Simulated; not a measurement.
# What PBEsol and r²SCAN cost for Cd2P3Br

The system is a crystal of composition Cd2P3Br. A relaxation of cell and atoms at the r²SCAN+rVV10 level (6 atoms, 6×6×6 k mesh) finished in 73 s, on 2 threads of an Arm Neoverse V2.

Starting cell: 6 atoms, space group R-3m, edges of 7.882 Å, angles of 33.7°, 22.42 Å³ per atom. Relaxation of cell and atoms, run with an electronic-structure code. Settings: plane waves to 500 eV with PAW; a 6×6×6 k mesh; no spin polarisation. r²SCAN+rVV10 took 73 s on 2 threads of an Arm Neoverse V2. Result: relaxed volume 22.49 Å³/atom, no gap.

Starting cell: 6 atoms, space group P1, edges of 7.847, 7.793 and 7.861 Å, angles of 34.9°, 34.2° and 34.2°, 22.85 Å³ per atom. Relaxation of cell and atoms, computed with an electronic-structure code. Settings: plane waves to 420 eV with PAW; a 4×4×4 k mesh; no spin polarisation. PBEsol took 3.8 min on 2 threads of an Arm Neoverse V2. Result: relaxed volume 26.07 Å³/atom, no gap.

The r²SCAN+rVV10 run was launched with `dft run input.yaml --threads 2 --pin off --max-ram 2211MiB --backend cpu --events-out ev --progress --plain --runs-dir out`.

Each time is the wall time of a single run on a shared host, where other jobs can slow it. The program was a development build of December 2026, and later builds may differ in speed. Results belong to these settings; their convergence is not shown here.
